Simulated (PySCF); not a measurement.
# C4H6FO2: results and run times by method

C4H6FO2 (SMILES CCC(F)C(=O)[O-]) has 13 atoms, and is taken here with a charge of −1 and with spin multiplicity 1. A TDDFT calculation at the B3LYP/def2-SVPD level (197 basis functions) needed 24 s in PySCF, on 1 thread of an Arm Neoverse V1.

Neighbour distances: C–F 1.39 Å, C–O 1.24 to 1.25 Å, C–C 1.51 to 1.56 Å, C–H 1.10 to 1.11 Å. TDDFT calculation with polarisability, run with PySCF 2.14.0 (with in-house routines). Settings: def2-SVPD (197 functions); density fitting; continuum solvent, acetonitrile. B3LYP (6 singlets) took 24 s on 1 thread of an Arm Neoverse V1. Result: lowest singlet excitation 6.08 eV, HOMO–LUMO gap 7.11 eV.

The geometry is the same as above. NMR calculation, computed with PySCF 2.14.0 (with in-house routines). Settings: pcSseg-1 (149 functions); density fitting; continuum solvent, chloroform. PBE0 took 13 s on 1 thread of an Arm Neoverse V1. Result: mean C shielding 105.8 ppm, mean H shielding 29.53 ppm, HOMO–LUMO gap 7.84 eV.

Each time is the wall time of a single run on a shared host, where other jobs can slow it. The results hold for the settings shown, and need not be converged.
